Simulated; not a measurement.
# How long does ωB97M-V take for ZrN2H4ClF?

ZrN2H4ClF (SMILES [NH2][Zr]([NH2])([F])[Cl]) has 9 atoms, and is taken here as neutral and with spin multiplicity 3, which need not be its ground state. A run at the ωB97M-V/def2-TZVPD level (236 basis functions) needed 24 s, on 4 threads of an Arm Neoverse V2. Every run below took under a minute.

Neighbour distances: Zr–Cl 2.37 Å, Zr–F 1.91 Å, Zr–N 2.01 to 2.02 Å, N–H 1.01 Å. Single point with forces, run with an electronic-structure code. Settings: def2-TZVPD (236 functions); restricted open-shell; no search from other starts; core potential. ωB97M-V took 24 s on 4 threads of an Arm Neoverse V2. Result: energy −718.99998 hartree, dipole 7.26 D.

Another geometry was used too. Neighbour distances include: Zr–Cl 2.18 Å, Zr–F 1.76 Å, Zr–N 1.85 to 1.86 Å, Zr–H 2.50 to 2.52 Å. The geometry need not be a minimum. Single point, computed with an electronic-structure code. Settings: def2-SVPD (156 functions); restricted open-shell; core potential. PBE-D3(BJ)-ATM took 48 s on 4 threads of an Arm Neoverse V2. Result: energy −718.26341 hartree.

The ωB97M-V/def2-TZVPD run was launched with `dft run in.yaml --threads 4 --pin off --events-out ev --progress --plain --max-ram 10444MiB`.

Times are wall-clock times, each measured once on a shared host, where other jobs can slow it. The program was a development build of December 2026, and later builds may differ in speed. Unless noted, its times include a search for a lower state from other starts. The results hold for the settings shown, and need not be converged.
